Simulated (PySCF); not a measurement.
# Timings for SiN2H9Br: CAM-B3LYP and PBE0

SiN2H9Br has 13 atoms, and is taken here as neutral and with spin multiplicity 1. An NMR calculation at the PBE0/pcSseg-1 level (144 basis functions) finished in 20 s in PySCF, on 1 thread of an Arm Neoverse V1.

Neighbour distances: Si–Br 2.36 Å, Si–N 2.19 Å, Si–H 1.49 Å, N–H 1.02 to 1.03 Å. No bond of normal length joins SiNH6Br and NH3, which come within 1.98 Å. TDDFT calculation with polarisability, computed with PySCF 2.14.0 (with in-house routines). Settings: def2-SVPD (177 functions); density fitting. CAM-B3LYP (6 singlets and 2 triplets) took 32 s on 1 thread of an Arm Neoverse V1. Result: lowest singlet excitation 6.25 eV, HOMO–LUMO gap 8.61 eV.

The geometry is the same as above. NMR calculation with field gradients, computed with PySCF 2.14.0 (with in-house routines). Settings: pcSseg-1 (144 functions); density fitting. PBE0 took 20 s on 1 thread of an Arm Neoverse V1. Result: mean H shielding 28.53 ppm, HOMO–LUMO gap 7.00 eV.

Each time is the wall time of a single run on a host shared with other jobs, which makes it rough. The results hold for the settings shown, and need not be converged.
